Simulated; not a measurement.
# Ba3Ga2S6 at 3 levels of theory: results, times and hardware

The system is a periodic cell of composition Ba3Ga2S6. A run at the HSE06 level (22 atoms, 2×2×2 k mesh) needed 4.5 min, on 6 threads of an Intel Xeon 6975P-C (Granite Rapids). Every run below took under five minutes.

Cell: 22 atoms, space group C2/c, edges of 8.565, 8.565 and 9.116 Å, angles of 90.9°, 90.9° and 115.8°, 27.36 Å³ per atom. Single points with forces, stress, DOS, Bader charges, populations and fields on a grid, run with an electronic-structure code. Settings: no spin polarisation. Hardware for each run: 6 threads of an Intel Xeon 6975P-C (Granite Rapids).

| Method | Basis | k mesh | Gap (eV) | Pressure (GPa) | Largest force (eV/Å) | Wall time | Notes |
| --- | --- | --- | --- | --- | --- | --- | --- |
| r²SCAN | PAW (an earlier set), 500 eV | 4×4×4 | 3.08 | 0.0 | 0.006 | 83 s | also bands on a path |
| HSE06 | PAW (an earlier set), 420 eV | 2×2×2 | 3.72 | 0.0 | 0.059 | 4.5 min | also bands on a path |
| PBE0 | PAW (an earlier set), 420 eV | 2×2×2 | 4.43 | −0.1 | 0.068 | 2.0 min |  |

No ratio to r²SCAN is drawn for HSE06 or PBE0, since the runs differ in settings.

Starting cell: 22 atoms, space group C2/c, edges of 8.547, 8.547 and 9.028 Å, angles of 91°, 91° and 115.8°, 26.98 Å³ per atom. Relaxation of cell and atoms, computed with an electronic-structure code. Settings: plane waves to 500 eV with PAW (an earlier set); a 4×4×2 k mesh; no spin polarisation. r²SCAN took 92 s on 6 threads of an Intel Xeon 6975P-C (Granite Rapids). Result: relaxed volume 27.36 Å³/atom, gap 3.08 eV.

The HSE06 run was launched with `dft run input.yaml --threads 6 --pin off --max-ram 14336MiB --backend cpu --events-out ev --progress --plain --runs-dir out`.

Each time is the wall time of a single run on a shared host, where other jobs can slow it. The program was a development build of December 2026, and later builds may differ in speed. Gaps are read on the k mesh, which can miss the band edges. Results belong to these settings; their convergence is not shown here.
